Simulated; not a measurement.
C5H5BN2: results and run times by method

C5H5BN2 (SMILES Bn1cc(C#C)cn1) has 13 atoms, and is taken here as neutral and with spin multiplicity 1. A run at the CCSD(T)/def2-SVP level (137 basis functions) took 79 s, on 2 threads of an Intel Xeon at 2.5 GHz (Skylake/Cascade Lake).

Neighbour distances include: N–N 1.38 Å, C–N 1.31 to 1.38 Å, C–C 1.21 to 1.45 Å, B–N 1.43 Å. Single points, computed with an electronic-structure code. Each one ran with 2 threads of an Intel Xeon at 2.5 GHz (Skylake/Cascade Lake).

Method   Basis                       Energy (hartree)  Correlation energy (hartree)  Wall time  Notes
MP2      def2-TZVPP (318 functions)  −327.14185        −1.26320                      46 s       8 frozen orbitals
CCSD(T)  def2-SVP (137 functions)    −326.64264        −1.12845                      79 s       8 frozen orbitals

No ratio is drawn from the two times, since the runs differ in settings.

Another geometry was used too. Neighbour distances include: N–N 1.36 Å, C–N 1.30 to 1.37 Å, C–C 1.20 to 1.43 Å, B–N 1.41 Å. Single point, run with an electronic-structure code. Settings: def2-SVP (137 functions); no search from other starts. r²SCAN-D4 took 7.5 s on 2 threads of an Intel Xeon at 2.5 GHz (Skylake/Cascade Lake). Result: energy −327.37935 hartree, HOMO–LUMO gap 3.80 eV.

The CCSD(T)/def2-SVP run was launched with:
    dft run input.yaml --threads 2 --pin off --max-ram 5220MiB --events-out events.jsonl --progress --plain --runs-dir runs

Times are wall-clock times, each measured once on a host shared with other jobs, which makes it rough. The program was a development build of December 2026, and later builds may differ in speed. Unless noted, its times include a search for a lower state from other starts. The results hold for the settings shown, and need not be converged.
